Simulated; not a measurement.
# The cost of calculations on Mg3Sc

The system is a crystal of composition Mg3Sc. A relaxation of cell and atoms at the r²SCAN level (4 atoms, 10×10×10 k mesh) finished in 28 s, on 1 thread of an Intel Xeon Platinum 8488C (Sapphire Rapids). Every run below took under a minute.

Starting cell: 4 atoms, space group Pm-3m, edges of 4.513 Å, angles of 90°, 22.98 Å³ per atom. Relaxations of cell and atoms, computed with an electronic-structure code. Settings: a 10×10×10 k mesh; no spin polarisation.
- PBE (plane waves to 420 eV with PAW; also fields on a grid): 11 s on 1 thread of an Intel Xeon 6975P-C (Granite Rapids); relaxed volume 23.04 Å³/atom, no gap
- r²SCAN (plane waves to 500 eV with PAW): 28 s on 1 thread of an Intel Xeon Platinum 8488C (Sapphire Rapids); relaxed volume 22.86 Å³/atom, no gap

No cost ratio is given, since the runs differ in hardware and settings.

The r²SCAN run was launched with `dft run input.yaml --threads 1 --pin off --max-ram 2560MiB --backend cpu --events-out ev --progress --plain --runs-dir out`.

Times are wall-clock times, each measured once on a host shared with other jobs, which makes it rough. The program was a development build of December 2026, and later builds may differ in speed. The results hold for the settings shown, and need not be converged.
